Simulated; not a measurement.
# BSiNH3F: results and run times by method

BSiNH3F (SMILES FB1N[SiH2]1) has 7 atoms, and is taken here as neutral and with spin multiplicity 3, which need not be its ground state. A run at the HSE06-D4/aug-cc-pVTZ level (257 basis functions) finished in 35 s, on 2 threads of an Arm Neoverse V1.

Neighbour distances include: Si–N 1.77 Å, B–Si 1.92 Å, B–F 1.32 Å, B–N 1.38 Å. Single points, run with an electronic-structure code. Settings: unrestricted. Hardware for each run: 2 threads of an Arm Neoverse V1.
- LDA (6-31G*, 66 functions): 2.2 s; energy −468.06171 hartree
- HSE06-D4 (aug-cc-pVTZ, 257 functions): 35 s; energy −470.38512 hartree

No cost ratio is given, since the runs differ in settings.

The HSE06-D4/aug-cc-pVTZ run was launched with `dft run in.yaml --threads 2 --pin off --events-out ev --progress --plain --max-ram 4352MiB`.

Each time is the wall time of a single run on a shared host, where other jobs can slow it. The program was a development build of December 2026, and later builds may differ in speed. Unless noted, its times include a search for a lower state from other starts. The results hold for the settings shown, and need not be converged.
